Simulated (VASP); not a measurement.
# The cost of calculations on Al31H2O48

The system is a supercell of composition Al31H2O48. A run at the r²SCAN level (81 atoms, 1×1×1 k mesh) took 18 min in VASP, on one NVIDIA H100 GPU and 1 MPI rank on an AMD EPYC 7R13 (Zen 3).

Cell: 81 atoms, edges of 10.361 Å, angles of 55.3°, 8.65 Å³ per atom. Single points with forces, stress and populations, computed with VASP 6.6.1. Settings: a 1×1×1 k mesh; spin-polarised; total moment held. Hardware for each run: one NVIDIA H100 GPU and 1 MPI rank on an AMD EPYC 7R13 (Zen 3).

| Method | Basis | Pressure (GPa) | Largest force (eV/Å) | Net moment (μB) | Wall time | Notes |
| --- | --- | --- | --- | --- | --- | --- |
| PBE | PAW (Al, H, O), 520 eV | 0.7 | 0.094 | 1.00 | 2.8 min | also fields on a grid |
| r²SCAN | PAW (Al, H, O), 580 eV | −7.1 | 0.320 | 1.00 | 18 min |  |

No cost ratio is given, since the runs differ in settings. The time of r²SCAN includes a first step with PBE, which took 5.2 min.

Each step of the r²SCAN run was launched with `mpirun -np 1 vasp_gam > vasp.out`.

Each time is the wall time of a single run on a host shared with other jobs, which makes it rough. Other jobs may have used the GPU too. The 1×1×1 mesh is coarse, and a denser one would cost more. The results hold for the settings shown, and need not be converged.
